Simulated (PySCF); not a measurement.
# The cost of calculations on C2H6O2Tm

C2H6O2Tm has 11 atoms, and is taken here with a charge of +1 and with spin multiplicity 1. A run at the B3LYP level (119 basis functions) finished in 7.2 s in PySCF, on 2 threads of an Intel Xeon Platinum 8488C (Sapphire Rapids), building on an earlier run.

Neighbour distances: Tm–O 1.93 Å, Tm–C 3.31 Å, C–O 1.40 Å, C–H 1.10 Å. Single points with forces, run with PySCF 2.14.0. Settings: Tm lcecp-1-SVP with ECP58, O def2-SVP, C def2-SVP, H def2-SVP (119 functions); density fitting; 12 f electrons in the core, outside the multiplicity; started from an earlier run. Each run used 2 threads of an Intel Xeon Platinum 8488C (Sapphire Rapids).

| Method | Energy (hartree) | HOMO–LUMO gap (eV) | Wall time |
| --- | --- | --- | --- |
| r²SCAN | −268.68249 | 3.83 | 12 s |
| B3LYP | −268.81184 | 4.53 | 7.2 s |

No ratio is drawn from the two times, because of a start from an earlier run.

The B3LYP run was launched with `OMP_NUM_THREADS=2 python run.py`.

Times are wall-clock times, each measured once on a host shared with other jobs, which makes it rough. Results belong to these settings; their convergence is not shown here.
